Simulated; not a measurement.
# HfNCl: results and run times by method

The system is a crystal of composition HfNCl. A relaxation of cell and atoms at the r²SCAN+rVV10 level (6 atoms, 6×6×4 k mesh) needed 72 s, on 2 threads of an Arm Neoverse N1.

Starting cell: 6 atoms, space group P6_3/mmc, edges of 3.949, 3.949 and 5.801 Å, angles of 90°, 90° and 120°, 13.06 Å³ per atom. Relaxation of cell and atoms, computed with an electronic-structure code. Settings: plane waves to 500 eV with PAW; a 6×6×4 k mesh; no spin polarisation. r²SCAN+rVV10 took 72 s on 2 threads of an Arm Neoverse N1. Result: relaxed volume 13.34 Å³/atom, no gap.

Starting cell: 6 atoms, space group P1, edges of 3.856, 3.928 and 5.789 Å, angles of 92.7°, 89.1° and 119.2°, 12.75 Å³ per atom. Relaxation of cell and atoms, run with an electronic-structure code. Further output: fields on a grid. Settings: plane waves to 420 eV with PAW; a 6×6×4 k mesh; no spin polarisation. PBEsol took 16 min on 2 threads of an Arm Neoverse N1. Result: relaxed volume 15.53 Å³/atom, no gap.

The r²SCAN+rVV10 run was launched with `dft run input.yaml --threads 2 --pin off --max-ram 2211MiB --backend cpu --events-out ev --progress --plain --runs-dir out`.

Each time is the wall time of a single run on a host shared with other jobs, which makes it rough. The times of the program are those of a development build of December 2026. Results belong to these settings; their convergence is not shown here.
